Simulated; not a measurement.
# What PBE and PBE0 cost for Rb2F

Rb2F has 3 atoms, and is taken here with a charge of −1 and with spin multiplicity 3, which need not be its ground state. A run at the PBE0-D4/def2-TZVPD level (106 basis functions) needed 2.1 s, on 4 threads of an Arm Neoverse V2.

Neighbour distances: Rb–Rb 4.35 Å, Rb–F 2.49 Å. Single points, computed with an electronic-structure code. Settings: def2-TZVPD (106 functions); unrestricted; no search from other starts; core potential. Hardware for each run: 4 threads of an Arm Neoverse V2.
- PBE-D4 (started from an earlier run): 1.6 s; energy −148.07516 hartree
- r²SCAN-D4 (started from an earlier run): 3.4 s; energy −148.15504 hartree
- PBE0-D4: 2.1 s; energy −148.07090 hartree

No ratio to PBE-D4 is drawn for r²SCAN-D4 or PBE0-D4, because of different settings or a start from an earlier run. The highest filled level lies above zero in at least one run, where the extra charge is then held only by the finite basis.

The PBE0-D4 run was launched with `dft run in.yaml --threads 4 --pin off --events-out ev --progress --plain --max-ram 3916MiB`.

Each time is the wall time of a single run on a host shared with other jobs, which makes it rough. The times of the program are those of a development build of December 2026. The results hold for the settings shown, and need not be converged.
